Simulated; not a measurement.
# The cost of calculations on In26P27H

The system is a supercell of composition In26P27H with a charge of −1 per cell. A run at the HSE06 level (54 atoms, 1×1×1 shifted k mesh) finished in 2.6 min, on one NVIDIA H100 GPU and 2 threads of an AMD EPYC 7R13 (Zen 3), building on an earlier run. Every run below took under five minutes.

Cell: 54 atoms, edges of 12.532 Å, angles of 60°, 25.77 Å³ per atom. Single points with forces, run with an electronic-structure code. Settings: spin-polarised; total moment held. Hardware for each run: one NVIDIA H100 GPU and 2 threads of an AMD EPYC 7R13 (Zen 3).

| Method | Basis | k mesh | Gap (eV) | Largest force (eV/Å) | Net moment (μB) | Wall time | Notes |
| --- | --- | --- | --- | --- | --- | --- | --- |
| r²SCAN | PAW, 500 eV | 2×2×2 shifted | none | 0.236 | 1.00 | 27 s |  |
| HSE06 | PAW, 420 eV | 1×1×1 shifted | – | 0.522 | – | 2.6 min | started from an earlier run; also populations, field gradients and analysis of states |

No ratio is drawn from the two times, since the runs differ in settings. At one k point in this cell, the results of HSE06 may be off.

Each time is the wall time of a single run on a shared host, where other jobs can slow it. Other jobs may have used the GPU too. The times of the program are those of a development build of December 2026. With spin, its times can include a search for a lower state. Results belong to these settings; their convergence is not shown here.
